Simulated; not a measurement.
C6H9S6V: results and run times by method

C6H9S6V has 22 atoms, and is taken here as neutral and with spin multiplicity 3, which need not be its ground state. A run at the RPA@PBE/def2-SVP level (268 basis functions) took 30 s, on 8 threads of an Arm Neoverse N1, building on an earlier run. Every run below took under ten minutes.

Neighbour distances include: V–S 2.42 to 2.43 Å, V–C 2.82 Å, C–S 1.71 Å, C–C 1.50 Å. Single points, computed with an electronic-structure code. Settings: unrestricted; no search from other starts. Each one ran with 8 threads of an Arm Neoverse N1.

Method     Basis                      Energy (hartree)  Correlation energy (hartree)  Dipole (D)  Wall time  Notes
PBE-D4     def2-SVP (268 functions)   −3564.84255       –                             –           17 s       started from an earlier run
r²SCAN-D4  def2-TZVP (507 functions)  −3567.24434       –                             –           93 s       started from an earlier run
HF         6-31G (177 functions)      −3560.16241       –                             –           18 s       started from an earlier run
B3LYP-D4   6-31G (177 functions)      −3567.13810       –                             –           25 s       started from an earlier run
PBE0-D4    def2-SVP (268 functions)   −3565.05398       –                             –           38 s       started from an earlier run
ωB97M-V    def2-SVPD (388 functions)  −3566.09061       –                             0.17        5.3 min    also forces
MP2        def2-SVP (268 functions)   −3561.48163       −1.88938                      –           41 s       41 frozen orbitals; started from an earlier run
RPA@PBE    def2-SVP (268 functions)   −3562.50986       −3.14131                      –           30 s       41 frozen orbitals; started from an earlier run

No ratio to PBE-D4/def2-SVP is drawn for the higher levels, because of different settings or a start from an earlier run.

The RPA@PBE/def2-SVP run was launched with:
    dft run in.yaml --threads 8 --pin off --events-out ev --progress --plain --max-ram 19148MiB

Times are wall-clock times, each measured once on a host shared with other jobs, which makes it rough. The times of the program are those of a development build of December 2026. Results belong to these settings; their convergence is not shown here.
